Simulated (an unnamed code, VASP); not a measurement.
# TlInAs2: results and run times by method

The system is a crystal of composition TlInAs2. A relaxation of cell and atoms at the r²SCAN+rVV10 level (4 atoms, 6×6×6 k mesh) finished in 54 s in the unnamed code, on 2 threads of an AMD EPYC 7R13 (Zen 3).

Starting cell: 4 atoms, space group R-3m, edges of 8.208 Å, angles of 29.9°, 30.49 Å³ per atom. Relaxation of cell and atoms, computed with the unnamed code. Further output: fields on a grid. Settings: plane waves to 500 eV with PAW; a 6×6×6 k mesh; no spin polarisation. r²SCAN+rVV10 took 54 s on 2 threads of an AMD EPYC 7R13 (Zen 3). Result: relaxed volume 30.65 Å³/atom, no gap.

The cell is the same as at the start above. Single point with forces, stress and fields on a grid, run with VASP 6.6.1. Settings: plane waves to 500 eV with PAW (As, In_d, Tl_d); a 6×6×6 k mesh; no spin polarisation; PBEsol. Result: no gap, pressure 0.0 GPa, largest force 0.008 eV/Å.

The r²SCAN+rVV10 run was launched with `dft run input.yaml --threads 2 --pin off --max-ram 20275MiB --backend cpu --events-out ev --progress --plain --runs-dir out`.

Each time is the wall time of a single run on a host shared with other jobs, which makes it rough. The unnamed code was a development build of December 2026, and later builds may differ in speed. The results hold for the settings shown, and need not be converged.
